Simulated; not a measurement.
What PBE and r²SCAN cost for Tl3Cl4

The system is a slab of composition Tl3Cl4. A run at the r²SCAN level (7 atoms, 7×7×1 k mesh) needed 23 s, on 1 thread of an Intel Xeon 6975P-C (Granite Rapids). Every run below took under five minutes.

Cell: 7 atoms, edges of 3.837, 3.837 and 26.511 Å, angles of 90°. Single points with forces and stress, run with an electronic-structure code. Settings: a 7×7×1 k mesh; no spin polarisation. Hardware for each run: 1 thread of an Intel Xeon 6975P-C (Granite Rapids).

Method  Basis        Gap (eV)  Largest force (eV/Å)  Wall time  Notes
LDA     PAW, 420 eV  none      1.054                 12 s       also fields on a grid
PBE     PAW, 420 eV  none      0.944                 11 s       also fields on a grid
r²SCAN  PAW, 500 eV  none      0.989                 23 s

No ratio to PBE is drawn for r²SCAN, since the runs differ in settings. The forces show that the atoms are well away from equilibrium.

The starting cell is the same as above. Relaxation of the atoms, computed with an electronic-structure code. Settings: plane waves to 500 eV with PAW; a 7×7×1 k mesh; no spin polarisation. r²SCAN took 95 s on 1 thread of an Intel Xeon 6975P-C (Granite Rapids). Result: no gap.

The r²SCAN (single point) run was launched with:
    dft run input.yaml --threads 1 --pin off --max-ram 3072MiB --backend cpu --events-out ev --progress --plain --runs-dir out

Times are wall-clock times, each measured once on a shared host, where other jobs can slow it. The program was a development build of December 2026, and later builds may differ in speed. The results hold for the settings shown, and need not be converged.
